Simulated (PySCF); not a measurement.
# The cost of calculations on C6H12NPSi

C6H12NPSi (SMILES C=CCP([SiH3])CCC#N) has 21 atoms, and is taken here as neutral and with spin multiplicity 1. An NMR calculation at the B3LYP/pcSseg-1 level (227 basis functions) took 45 s in PySCF, on 1 thread of an Arm Neoverse V2. Every run below took under a minute.

Neighbour distances include: Si–P 2.26 Å, C–P 1.87 to 1.88 Å, C–N 1.16 Å, C–C 1.34 to 1.53 Å. NMR calculations, computed with PySCF 2.14.0 (with in-house routines). Settings: pcSseg-1 (227 functions); density fitting. Each run used 1 thread of an Arm Neoverse V2.

| Method | Mean C shielding (ppm) | Mean H shielding (ppm) | HOMO–LUMO gap (eV) | Wall time | Notes |
| --- | --- | --- | --- | --- | --- |
| B3LYP | 101.2 | 28.08 | 6.29 | 45 s |  |
| PBE0 | 105.9 | 27.74 | 6.76 | 46 s | continuum solvent, dimethylsulfoxide |

No cost ratio is given, since the runs differ in settings.

Each time is the wall time of a single run on a host shared with other jobs, which makes it rough. Results belong to these settings; their convergence is not shown here.
